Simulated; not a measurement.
# How long does HSE06 take for Hf7BO15?

The system is a supercell of composition Hf7BO15. A run at the HSE06 level (23 atoms, 1×1×1 shifted k mesh) needed 33 s, on one NVIDIA H100 GPU and 2 threads of an AMD EPYC 7R13 (Zen 3), building on an earlier run. Every run below took under a minute.

Cell: 23 atoms, edges of 7.471, 6.784 and 7.336 Å, angles of 63.8°, 65.7° and 61.7°, 12.35 Å³ per atom. Single points with forces, run with an electronic-structure code. Settings: a 1×1×1 shifted k mesh; spin-polarised; total moment held. Each one ran with one NVIDIA H100 GPU and 2 threads of an AMD EPYC 7R13 (Zen 3).
- PBE (plane waves to 550 eV with PAW (an earlier set)): 2.4 s; gap 1.06 eV, largest force 0.030 eV/Å, net moment 1.00 μB
- r²SCAN (plane waves to 500 eV with PAW (an earlier set)): 5.7 s; gap 1.46 eV, largest force 0.300 eV/Å, net moment 1.00 μB
- HSE06 (plane waves to 420 eV with PAW (an earlier set); started from an earlier run; also populations, field gradients and analysis of states): 33 s; gap 2.07 eV, largest force 0.496 eV/Å, net moment 1.00 μB

No ratio to PBE is drawn for r²SCAN or HSE06, since the runs differ in settings. At one k point in this cell, the results of HSE06 may be off.

Each time is the wall time of a single run on a shared host, where other jobs can slow it. Other jobs may have used the GPU too. The program was a development build of December 2026, and later builds may differ in speed. With spin, its times can include a search for a lower state. Gaps lie between the cell's highest filled and lowest empty level on the k mesh. The 1×1×1 mesh is coarse, and a denser one would cost more. The results hold for the settings shown, and need not be converged.
